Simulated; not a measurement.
# The cost of calculations on CH2BClF

CH2BClF (SMILES B[C+](F)Cl) has 6 atoms, and is taken here with a charge of +1 and with spin multiplicity 1. A run at the CCSD(T)/def2-TZVPP level (163 basis functions) took 35 s, on 2 threads of an Arm Neoverse V1. Every run below took under a minute.

Neighbour distances: C–Cl 1.63 Å, C–F 1.26 Å, B–C 1.56 Å, B–H 1.19 Å. Single points, computed with an electronic-structure code. Settings: def2-TZVPP (163 functions). Each run used 2 threads of an Arm Neoverse V1.

| Method | Energy (hartree) | Correlation energy (hartree) | HOMO–LUMO gap (eV) | Wall time | Notes |
| --- | --- | --- | --- | --- | --- |
| PBE-D4 | −623.53137 | – | – | 2.2 s |  |
| r²SCAN-D4 | −623.78799 | – | – | 4.1 s |  |
| B3LYP-D4 | −623.92372 | – | – | 3.8 s |  |
| PBE0-D4 | −623.56928 | – | 6.75 | 3.2 s |  |
| ωB97M-V | −623.82159 | – | – | 8.0 s |  |
| CCSD(T) | −623.10169 | −0.72514 | – | 35 s | 8 frozen orbitals |

On like hardware and at like settings, r²SCAN-D4 took about 1.9 times as long as PBE-D4, ωB97M-V about 3.6 times and CCSD(T) about 16 times.

The CCSD(T) run was launched with `dft run in.yaml --threads 2 --pin off --events-out ev --progress --plain --max-ram 4352MiB`.

Each time is the wall time of a single run on a host shared with other jobs, which makes it rough. The times of the program are those of a development build of December 2026. Unless noted, its times include a search for a lower state from other starts. The results hold for the settings shown, and need not be converged.
